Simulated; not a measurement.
C14H26MnN4: results and run times by method

C14H26MnN4 has 45 atoms, and is taken here as neutral and with spin multiplicity 6, which need not be its ground state. A run at the RPA@PBE/def2-SVP level (413 basis functions) took 13 s, on one NVIDIA H100 GPU and 2 threads of an AMD EPYC 7R13 (Zen 3), building on an earlier run. Every run below took under a minute.

Neighbour distances: Mn–N 2.06 Å, C–N 1.34 to 1.45 Å, C–C 1.42 to 1.52 Å, C–H 1.10 to 1.12 Å. Single points, run with an electronic-structure code. Settings: unrestricted; no search from other starts. Each one ran with one NVIDIA H100 GPU and 2 threads of an AMD EPYC 7R13 (Zen 3).

Method     Basis                       Energy (hartree)  Correlation energy (hartree)  Wall time  Notes
BLYP-D4    def2-TZVP (759 functions)   −1919.30923       –                             11 s       density fitting; started from an earlier run
PBE-D4     def2-TZVP (759 functions)   −1918.32649       –                             10 s       density fitting; started from an earlier run; also forces
r²SCAN-D4  def2-TZVP (759 functions)   −1919.06890       –                             11 s       density fitting; started from an earlier run
HF         6-31G* (338 functions)      −1912.85033       –                             3.7 s
BHLYP-D4   def2-TZVP (759 functions)   −1919.05435       –                             11 s       density fitting; started from an earlier run
PBE0       def2-mTZVP (453 functions)  −1918.30440       –                             4.7 s      density fitting
ωB97M-V    def2-TZVP (759 functions)   −1919.08828       –                             19 s       density fitting; started from an earlier run
MP2        def2-SVP (413 functions)    −1915.13957       −2.86367                      8.0 s      23 frozen orbitals; started from an earlier run
RPA@PBE    def2-SVP (413 functions)    −1916.70333       −4.65017                      13 s       23 frozen orbitals; started from an earlier run

No ratio to PBE-D4/def2-TZVP is drawn for the higher levels, since the runs differ in settings.

The RPA@PBE/def2-SVP run was launched with:
    dft run in.yaml --threads 2 --pin off --events-out ev --progress --plain --max-ram 22528MiB --backend cuda --devices 0, --max-vram 18GiB

Each time is the wall time of a single run on a shared host, where other jobs can slow it. Other jobs may have used the GPU too. The program was a development build of December 2026, and later builds may differ in speed. The results hold for the settings shown, and need not be converged.
